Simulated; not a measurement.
# Timings for CHGeN: HF and r²SCAN

CHGeN (SMILES N=[C]=[Ge]) has 4 atoms, and is taken here as neutral and with spin multiplicity 3, which need not be its ground state. A run at the r²SCAN-D4/def2-SVP level (65 basis functions) needed 2.6 s, on 1 thread of an Arm Neoverse V1.

Neighbour distances: Ge–C 1.83 Å, C–N 1.23 Å, N–H 1.00 Å. Single points, computed with an electronic-structure code. Settings: unrestricted. Each one ran with 1 thread of an Arm Neoverse V1.

| Method | Basis | Energy (hartree) | Wall time | Notes |
| --- | --- | --- | --- | --- |
| r²SCAN-D4 | def2-SVP (65 functions) | −2169.98680 | 2.6 s | no search from other starts |
| HF | STO-3G (29 functions) | −2143.33739 | 0.56 s |  |

No ratio is drawn from the two times, since the runs differ in settings.

The r²SCAN-D4/def2-SVP run was launched with `dft run input.yaml --threads 1 --pin off --max-ram 2610MiB --events-out events.jsonl --progress --plain --runs-dir runs`.

Each time is the wall time of a single run on a host shared with other jobs, which makes it rough. The times of the program are those of a development build of December 2026. Unless noted, its times include a search for a lower state from other starts. The results hold for the settings shown, and need not be converged.
